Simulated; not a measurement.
# What r²SCAN and CCSD(T) cost for Si2H2ClF

Si2H2ClF (SMILES F[SiH2][Si]Cl) has 6 atoms, and is taken here as neutral and with spin multiplicity 1. A run at the CCSD(T)/def2-TZVP level (154 basis functions) needed 60 s, on 1 thread of an Intel Xeon at 2.5 GHz (Skylake/Cascade Lake). Every run below took under five minutes.

Neighbour distances: Si–Cl 2.11 Å, Si–Si 2.41 Å, Si–F 1.64 Å, Si–H 1.49 Å. Single points, run with an electronic-structure code. Each one ran with 1 thread of an Intel Xeon at 2.5 GHz (Skylake/Cascade Lake).

| Method | Basis | Energy (hartree) | Correlation energy (hartree) | HOMO–LUMO gap (eV) | Dipole (D) | Wall time | Notes |
| --- | --- | --- | --- | --- | --- | --- | --- |
| PBE0 | def2-TZVPD (190 functions) | −1139.87009 | – | 3.26 | 0.68 | 19 s | also forces |
| CCSD(T) | def2-TZVP (154 functions) | −1138.81740 | −0.71493 | – | – | 60 s | 16 frozen orbitals |

No ratio is drawn from the two times, since the runs differ in settings.

Another geometry was used too. Neighbour distances: Si–Cl 2.08 Å, Si–Si 2.30 Å, Si–F 1.63 Å, Si–H 1.47 Å. Single point, run with an electronic-structure code. Settings: def2-SVP (78 functions); no search from other starts. r²SCAN-D4 took 4.9 s on 1 thread of an Intel Xeon at 2.5 GHz (Skylake/Cascade Lake). Result: energy −1139.72629 hartree, HOMO–LUMO gap 1.61 eV.

A busy host probably lengthened the run of r²SCAN-D4.

The CCSD(T)/def2-TZVP run was launched with `dft run input.yaml --threads 1 --pin off --max-ram 2610MiB --events-out events.jsonl --progress --plain --runs-dir runs`.

Each time is the wall time of a single run on a host shared with other jobs, which makes it rough. The times of the program are those of a development build of December 2026. Unless noted, its times include a search for a lower state from other starts. The results hold for the settings shown, and need not be converged.
